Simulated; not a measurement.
# How long does BHLYP take for MgSiH4Cl2?

MgSiH4Cl2 has 8 atoms, and is taken here as neutral and with spin multiplicity 1. A geometry optimisation at the BHLYP/6-31G* level (84 basis functions) took 11 s, on 2 threads of an AMD EPYC 9R45 (Zen 5). Every run below took under a minute.

Neighbour distances at the start: Mg–Cl 2.20 Å, Mg–Si 2.53 Å, Cl–H 1.31 Å, Si–H 1.48 to 1.49 Å. No bond of normal length joins MgSiH3Cl and HCl, which come within 1.74 Å. Geometry optimisation, run with an electronic-structure code. Settings: 6-31G* (84 functions). BHLYP took 11 s on 2 threads of an AMD EPYC 9R45 (Zen 5). Result: energy −1412.38038 hartree, dipole 3.72 D.

Neighbour distances at the start: Mg–Cl 2.22 Å, Mg–Si 2.53 Å, Cl–H 1.32 Å, Si–H 1.51 to 1.52 Å. No bond of normal length joins MgSiH3Cl and HCl, which come within 1.83 Å. Geometry optimisation, run with an electronic-structure code. Settings: def2-SVP (92 functions). revPBE-D4 took 10 s on 2 threads of an Intel Xeon 6975P-C (Granite Rapids). Result: energy −1411.74195 hartree, dipole 2.80 D.

The BHLYP/6-31G* run was launched with `dft run input.yaml --threads 2 --pin off --max-ram 3072MiB --backend cpu --events-out ev --progress --plain --runs-dir out`.

Times are wall-clock times, each measured once on a shared host, where other jobs can slow it. The program was a development build of December 2026, and later builds may differ in speed. Unless noted, its times include a search for a lower state from other starts. Results belong to these settings; their convergence is not shown here.
